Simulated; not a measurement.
# Timings for Mg3Zn: PBE and r²SCAN

The system is a crystal of composition Mg3Zn. A relaxation of cell and atoms at the r²SCAN level (4 atoms, 12×12×12 k mesh) took 75 s, on 1 thread of an Arm Neoverse V1.

Starting cell: 4 atoms, space group Fm-3m, edges of 4.908 Å, angles of 60°, 20.90 Å³ per atom. Relaxations of cell and atoms, run with an electronic-structure code. Settings: a 12×12×12 k mesh; no spin polarisation.
- PBE (plane waves to 420 eV with PAW): 32 s on 1 thread of an Arm Neoverse V2; relaxed volume 20.22 Å³/atom, no gap
- r²SCAN (plane waves to 500 eV with PAW): 75 s on 1 thread of an Arm Neoverse V1; relaxed volume 19.58 Å³/atom, no gap

No cost ratio is given, since the runs differ in hardware and settings.

The r²SCAN run was launched with `dft run input.yaml --threads 1 --pin off --max-ram 3072MiB --backend cpu --events-out ev --progress --plain --runs-dir out`.

Each time is the wall time of a single run on a host shared with other jobs, which makes it rough. The times of the program are those of a development build of December 2026. Results belong to these settings; their convergence is not shown here.
